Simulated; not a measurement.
How long does CCSD(T) take for Si2H2Cl2F?

Si2H2Cl2F (SMILES F[Si]([SiH2])(Cl)Cl) has 7 atoms, and is taken here as neutral and with spin multiplicity 2. A run at the CCSD(T)/def2-TZVPP level (227 basis functions) needed 6.4 min, on 4 threads of an Arm Neoverse V1.

Neighbour distances: Si–Cl 2.04 Å, Si–Si 2.31 Å, Si–F 1.59 Å, Si–H 1.49 Å. Single points, run with an electronic-structure code. Settings: unrestricted. Hardware for each run: 4 threads of an Arm Neoverse V1.

Method      Basis                       Energy (hartree)  Correlation energy (hartree)  Dipole (D)  Wall time  Notes
LDA         def2-TZVPP (227 functions)  −1594.72081       –                             –           1.8 s
revPBE-D4   def2-TZVPP (227 functions)  −1600.34598       –                             –           3.2 s
B97M-V      def2-TZVPP (227 functions)  −1600.23064       –                             –           17 s
r²SCAN-D4   def2-TZVPP (227 functions)  −1600.50536       –                             1.68        9.5 s      also forces
HSE06-D4    def2-TZVPP (227 functions)  −1599.98686       –                             –           8.0 s
PBE0-D4     def2-TZVPP (227 functions)  −1600.01963       –                             –           7.5 s
r²SCAN0-D4  def2-TZVPP (227 functions)  −1600.47855       –                             –           13 s
PBE-QIDH    def2-TZVPP (227 functions)  −1599.66316       –                             –           7.5 s      21 frozen orbitals
MP2         def2-QZVPP (397 functions)  −1598.67153       −0.92004                      –           25 s       21 frozen orbitals
RPA@PBE     def2-TZVPP (227 functions)  −1599.02111       −1.38870                      –           7.0 s      21 frozen orbitals
CCSD(T)     def2-TZVPP (227 functions)  −1598.63019       −0.92689                      –           6.4 min    21 frozen orbitals

No ratio to LDA/def2-TZVPP is drawn for the higher levels, because of different settings or searches for a lower state.

The CCSD(T)/def2-TZVPP run was launched with:
    dft run in.yaml --threads 4 --pin off --events-out ev --progress --plain --max-ram 10444MiB

Each time is the wall time of a single run on a shared host, where other jobs can slow it. The times of the program are those of a development build of December 2026. Unless noted, its times include a search for a lower state from other starts. The results hold for the settings shown, and need not be converged.
